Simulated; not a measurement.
What PBE and CCSDT(Q) cost for CHGeN

CHGeN has 4 atoms, and is taken here with a charge of +1 and with spin multiplicity 2. A run at the CCSDT(Q)/cc-pVDZ level (60 basis functions) finished in 80 s, on 1 thread of an Arm Neoverse V2.

Neighbour distances: Ge–N 1.88 Å, C–N 1.18 Å, Ge–H 1.59 Å. Single points, run with an electronic-structure code. Settings: cc-pVDZ (60 functions). Each run used 1 thread of an Arm Neoverse V2.

Method     Energy (hartree)  Correlation energy (hartree)  Wall time  Notes
PBE        −2169.58386       –                             3.9 s      unrestricted
r²SCAN     −2169.93730       –                             7.5 s      unrestricted; also forces
HF         −2167.86291       –                             2.9 s      unrestricted
B3LYP      −2170.05210       –                             5.5 s      unrestricted
CAM-B3LYP  −2170.07332       –                             3.8 s      unrestricted
HSE06      −2169.62456       –                             5.5 s      unrestricted
B2PLYP     −2169.50184       –                             5.5 s      16 frozen orbitals; unrestricted
MP2        −2168.17190       −0.31545                      4.5 s      16 frozen orbitals; restricted open-shell
RPA@PBE    −2168.35961       −0.56217                      5.5 s      16 frozen orbitals; unrestricted
CCSD(T)    −2168.21360       −0.35068                      28 s       16 frozen orbitals; unrestricted; also forces
CCSDT(Q)   −2168.21652       −0.35360                      80 s       16 frozen orbitals; unrestricted

No ratio to PBE is drawn for the higher levels, because of different settings or searches for a lower state. CCSDT(Q) lies 2.92 millihartree below CCSD(T).

The CCSDT(Q) run was launched with:
    dft run in.yaml --threads 1 --pin off --events-out ev --progress --plain --max-ram 2393MiB

Times are wall-clock times, each measured once on a shared host, where other jobs can slow it. The times of the program are those of a development build of December 2026. Unless noted, its times include a search for a lower state from other starts. Results belong to these settings; their convergence is not shown here.
